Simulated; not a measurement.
# The cost of calculations on C9H16Hf

C9H16Hf has 26 atoms, and is taken here with a charge of −1 and with spin multiplicity 2. A run at the PBE-QIDH/def2-TZVP level (415 basis functions) finished in 16 s, on one NVIDIA H100 GPU and 2 threads of an AMD EPYC 7R13 (Zen 3), building on an earlier run. Every run below took under five minutes.

Neighbour distances: Hf–C 2.23 to 2.55 Å, C–C 1.42 to 1.50 Å, C–H 1.09 to 1.11 Å. Single points, computed with an electronic-structure code. Settings: def2-TZVP (415 functions); unrestricted; no search from other starts; density fitting; core potential. Each run used one NVIDIA H100 GPU and 2 threads of an AMD EPYC 7R13 (Zen 3).
- PBE-D4 (started from an earlier run): 13 s; energy −400.29044 hartree
- PBE0-D4: 19 s; energy −400.30931 hartree
- PBE-QIDH (9 frozen orbitals; started from an earlier run): 16 s; energy −400.13367 hartree

No ratio to PBE-D4 is drawn for PBE0-D4 or PBE-QIDH, because of different settings or a start from an earlier run. The highest filled level lies above zero in at least one run, where the extra charge is then held only by the finite basis. A busy host probably lengthened the run of PBE-D4.

The starting geometry is the same as above. Geometry optimisation, run with an electronic-structure code. Settings: def2-SVP (238 functions); unrestricted; no search from other starts; core potential. r²SCAN-D4 took 91 s on one NVIDIA H100 GPU and 2 threads of an AMD EPYC 7R13 (Zen 3). Result: energy −400.17070 hartree.

The highest filled level lies above zero in at least one run, where the extra charge is then held only by the finite basis.

The PBE-QIDH/def2-TZVP run was launched with `dft run in.yaml --threads 2 --pin off --events-out ev --progress --plain --max-ram 32768MiB --backend cuda --devices 0, --max-vram 18GiB`.

Times are wall-clock times, each measured once on a host shared with other jobs, which makes it rough. Other jobs may have used the GPU too. The program was a development build of December 2026, and later builds may differ in speed. The results hold for the settings shown, and need not be converged.
